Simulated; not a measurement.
# CH5FSi: results and run times by method

CH5FSi has 8 atoms, and is taken here with a charge of +1 and with spin multiplicity 2. A run at the CCSD(T)/def2-QZVPP level (334 basis functions) finished in 19 s, on one NVIDIA H100 GPU and 2 threads of an AMD EPYC 7R13 (Zen 3).

Neighbour distances: Si–F 1.60 Å, Si–C 1.85 Å, Si–H 1.48 Å, C–H 1.09 Å. Single points, run with an electronic-structure code. Settings: unrestricted.

| Method | Basis | Energy (hartree) | Correlation energy (hartree) | Wall time | Hardware | Notes |
| --- | --- | --- | --- | --- | --- | --- |
| PBE-D4 | def2-TZVPP (174 functions) | −429.86766 | – | 11 s | 2 threads, AMD EPYC 7R13 (Zen 3) |  |
| r²SCAN-D4 | def2-TZVPP (174 functions) | −430.07712 | – | 13 s | 2 threads, AMD EPYC 7R13 (Zen 3) |  |
| B3LYP-D4 | def2-TZVPP (174 functions) | −430.19898 | – | 12 s | 2 threads, AMD EPYC 7R13 (Zen 3) |  |
| PBE0-D4 | def2-TZVPP (174 functions) | −429.89583 | – | 8.5 s | 2 threads, AMD EPYC 7R13 (Zen 3) |  |
| ωB97M-V | def2-TZVPP (174 functions) | −430.08048 | – | 31 s | 2 threads, AMD EPYC 7R13 (Zen 3) |  |
| B2PLYP | def2-TZVPP (174 functions) | −429.94729 | – | 15 s | 2 threads, AMD EPYC 7R13 (Zen 3) | 7 frozen orbitals |
| CCSD(T) | def2-TZVPP (174 functions) | −429.46959 | −0.57812 | 3.4 s | 1 × NVIDIA H100 + 2 threads, AMD EPYC 7R13 (Zen 3) | 7 frozen orbitals |
| CCSD(T) | def2-QZVPP (334 functions) | −429.52612 | −0.61782 | 19 s | 1 × NVIDIA H100 + 2 threads, AMD EPYC 7R13 (Zen 3) | 7 frozen orbitals |

No ratio to PBE-D4/def2-TZVPP is drawn for the higher levels, because of different hardware or settings or searches for a lower state.

The CCSD(T)/def2-QZVPP run was launched with `dft run in.yaml --threads 2 --pin off --events-out ev --progress --plain --max-ram 20480MiB --backend cuda --devices 0, --max-vram 18GiB`.

Times are wall-clock times, each measured once on a host shared with other jobs, which makes it rough. Other jobs may have used the GPU too. The times of the program are those of a development build of December 2026. Unless noted, its times include a search for a lower state from other starts. The results hold for the settings shown, and need not be converged.
